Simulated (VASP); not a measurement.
# How long does r²SCAN take for Mo2CrSi6?

The system is a crystal of composition Mo2CrSi6. A run at the r²SCAN level (9 atoms, 10×10×6 k mesh) took 20 min in VASP, with 1 MPI rank on an Intel Xeon (Emerald Rapids).

Cell: 9 atoms, space group C222, edges of 4.569, 4.569 and 6.524 Å, angles of 90°, 90° and 120.4°, 13.05 Å³ per atom. Single points with forces and stress, run with VASP 6.6.1. Settings: a 10×10×6 k mesh; no spin polarisation.

| Method | Basis | Gap (eV) | Pressure (GPa) | Largest force (eV/Å) | Wall time | Hardware | Notes |
| --- | --- | --- | --- | --- | --- | --- | --- |
| PBE | PAW (Cr_pv, Mo_sv, Si), 500 eV | 0.08 | 0.1 | 0.012 | 8.4 min | 1 MPI rank, AMD EPYC (Zen 5) |  |
| RPBE+U | PAW (Cr_pv, Mo_sv, Si), 500 eV | 0.18 | 3.2 | 0.044 | 15 min | 1 MPI rank, Intel Xeon Platinum 8481C (Sapphire Rapids) | U = 2 eV on Mo |
| r²SCAN | PAW (Cr_pv, Mo_sv, Si), 550 eV | 0.22 | −3.9 | 0.062 | 20 min | 1 MPI rank, Intel Xeon (Emerald Rapids) |  |

No ratio to PBE is drawn for r²SCAN, since the runs differ in hardware and settings. The time of r²SCAN includes a first step with PBE, which took 5.8 min.

Each step of the r²SCAN run was launched with `mpirun -np 1 vasp_std > vasp.out`.

Each time is the wall time of a single run on a shared host, where other jobs can slow it. Gaps are read on the k mesh, which can miss the band edges. The results hold for the settings shown, and need not be converged.
